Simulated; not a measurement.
# The cost of calculations on Sb3

Sb3 has 3 atoms, and is taken here with a charge of +1 and with spin multiplicity 3, which need not be its ground state. A run at the RPA@PBE/def2-TZVP level (150 basis functions) needed 6.5 s, on 4 threads of an Arm Neoverse V1, building on an earlier run. Every run below took under a minute.

Neighbour distances: Sb–Sb 2.71 to 3.21 Å. Single points, run with an electronic-structure code. Settings: unrestricted; no search from other starts. Each run used 4 threads of an Arm Neoverse V1.

| Method | Basis | Energy (hartree) | Correlation energy (hartree) | Wall time | Notes |
| --- | --- | --- | --- | --- | --- |
| LDA | def2-TZVP (150 functions) | −719.44993 | – | 1.5 s | core potential; started from an earlier run |
| PBE-D4 | def2-TZVP (150 functions) | −720.54253 | – | 2.6 s | core potential; started from an earlier run |
| B97M-V | def2-TZVP (150 functions) | −720.51959 | – | 11 s | core potential; started from an earlier run |
| r²SCAN-D4 | def2-TZVP (150 functions) | −720.82166 | – | 7.0 s | core potential; started from an earlier run |
| HF | STO-3G (81 functions) | −18754.00180 | – | 2.5 s |  |
| BHLYP-D4 | def2-TZVP (150 functions) | −720.34749 | – | 4.6 s | core potential; started from an earlier run |
| CAM-B3LYP-D4 | def2-TZVP (150 functions) | −720.48997 | – | 5.5 s | core potential; started from an earlier run |
| PBE0-D4 | def2-TZVP (150 functions) | −720.56204 | – | 4.6 s | core potential; started from an earlier run |
| B2PLYP | def2-TZVP (150 functions) | −719.91046 | – | 6.5 s | 12 frozen orbitals; core potential; started from an earlier run |
| MP2 | def2-TZVP (150 functions) | −718.53985 | −0.93396 | 3.9 s | 12 frozen orbitals; core potential; started from an earlier run |
| RPA@PBE | def2-TZVP (150 functions) | −718.83282 | −1.29549 | 6.5 s | 12 frozen orbitals; core potential; started from an earlier run |

No ratio to PBE-D4/def2-TZVP is drawn for the higher levels, because of a start from an earlier run. ⟨S²⟩ of the unrestricted determinant reaches 2.76, against 2.00 for a pure spin state.

The RPA@PBE/def2-TZVP run was launched with `dft run in.yaml --threads 4 --pin off --events-out ev --progress --plain --max-ram 3916MiB`.

Times are wall-clock times, each measured once on a host shared with other jobs, which makes it rough. The times of the program are those of a development build of December 2026. The results hold for the settings shown, and need not be converged.
